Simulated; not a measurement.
GeSO2 at 3 levels of theory: results, times and hardware

GeSO2 (SMILES O=[S]1#[Ge][O]1) has 4 atoms, and is taken here as neutral and with spin multiplicity 1. A run at the CCSD(T)/def2-TZVPP level (152 basis functions) took 2.8 min, on 1 thread of an AMD EPYC (Zen 3).

Neighbour distances: Ge–S 2.34 Å, Ge–O 1.83 Å, S–O 1.50 to 1.76 Å. Single points, run with an electronic-structure code. Hardware for each run: 1 thread of an AMD EPYC (Zen 3).

Method   Basis                       Energy (hartree)  Correlation energy (hartree)  HOMO–LUMO gap (eV)  Dipole (D)  Wall time  Notes
PBE0     def2-TZVPD (180 functions)  −2625.14301       –                             3.28                4.33        23 s       also forces
CCSD(T)  def2-TZVPP (152 functions)  −2623.56845       −0.93334                      –                   –           2.8 min    16 frozen orbitals

No cost ratio is given, since the runs differ in settings.

Another geometry was used too. Neighbour distances: Ge–S 2.27 Å, Ge–O 1.76 Å, S–O 1.46 to 1.74 Å. Single point, run with an electronic-structure code. Settings: def2-SVP (78 functions); no search from other starts. r²SCAN-D4 took 3.9 s on 1 thread of an AMD EPYC (Zen 3). Result: energy −2624.98388 hartree.

The CCSD(T)/def2-TZVPP run was launched with:
    dft run input.yaml --threads 1 --pin off --max-ram 2610MiB --events-out events.jsonl --progress --plain --runs-dir runs

Each time is the wall time of a single run on a shared host, where other jobs can slow it. The program was a development build of December 2026, and later builds may differ in speed. Unless noted, its times include a search for a lower state from other starts. Results belong to these settings; their convergence is not shown here.
